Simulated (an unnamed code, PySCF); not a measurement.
# The cost of calculations on SiH2SF4

SiH2SF4 (SMILES F[Si](F)(F)F.S) has 8 atoms, and is taken here as neutral and with spin multiplicity 1. An NMR calculation at the PBE0/pcSseg-2 level (258 basis functions) took 57 s in PySCF, on 1 thread of an Intel Xeon Platinum 8259CL (Cascade Lake).

Neighbour distances: Si–F 1.59 to 1.60 Å, S–H 1.35 Å. No bond of normal length joins SiF4 and H2S, which come within 2.99 Å. NMR calculation with field gradients, run with PySCF 2.14.0 (with in-house routines). Settings: pcSseg-2 (258 functions); density fitting. PBE0 took 57 s on 1 thread of an Intel Xeon Platinum 8259CL (Cascade Lake). Result: mean H shielding 29.98 ppm, HOMO–LUMO gap 7.91 eV.

Neighbour distances at the start: Si–F 1.63 to 1.66 Å, S–H 1.36 to 1.37 Å. No bond of normal length joins SiF4 and H2S, which come within 2.18 Å. Geometry optimisation, computed with the unnamed code. Settings: cc-pVDZ (102 functions); BLYP on 2 threads of an Arm Neoverse V2. Result: energy −1088.45101 hartree, dipole 0.92 D.

Times are wall-clock times, each measured once on a shared host, where other jobs can slow it. The unnamed code was a development build of December 2026. Results belong to these settings; their convergence is not shown here.
